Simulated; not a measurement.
# Timings for C2H2F2Ga: MP2 and CCSD(T)

C2H2F2Ga has 7 atoms, and is taken here with a charge of +1 and with spin multiplicity 1. A run at the CCSD(T)/def2-SVP level (98 basis functions) finished in 11 s, on 1 thread of an Intel Xeon Platinum 8488C (Sapphire Rapids). Every run below took under a minute.

Neighbour distances: C–F 1.31 to 1.39 Å, C–C 1.33 Å, C–H 1.09 Å. No bond of normal length joins C2H2F2 and Ga, which come within 2.25 Å. Single points, run with an electronic-structure code. Each one ran with 1 thread of an Intel Xeon Platinum 8488C (Sapphire Rapids).
- MP2 (def2-TZVPP, 200 functions; 13 frozen orbitals): 6.0 s; energy −2199.86053 hartree, correlation energy −0.98161 hartree
- CCSD(T) (def2-SVP, 98 functions; 13 frozen orbitals): 11 s; energy −2199.13418 hartree, correlation energy −0.84104 hartree

No cost ratio is given, since the runs differ in settings.

The CCSD(T)/def2-SVP run was launched with `dft run input.yaml --threads 1 --pin off --max-ram 2610MiB --events-out events.jsonl --progress --plain --runs-dir runs`.

Times are wall-clock times, each measured once on a shared host, where other jobs can slow it. The times of the program are those of a development build of December 2026. Unless noted, its times include a search for a lower state from other starts. The results hold for the settings shown, and need not be converged.
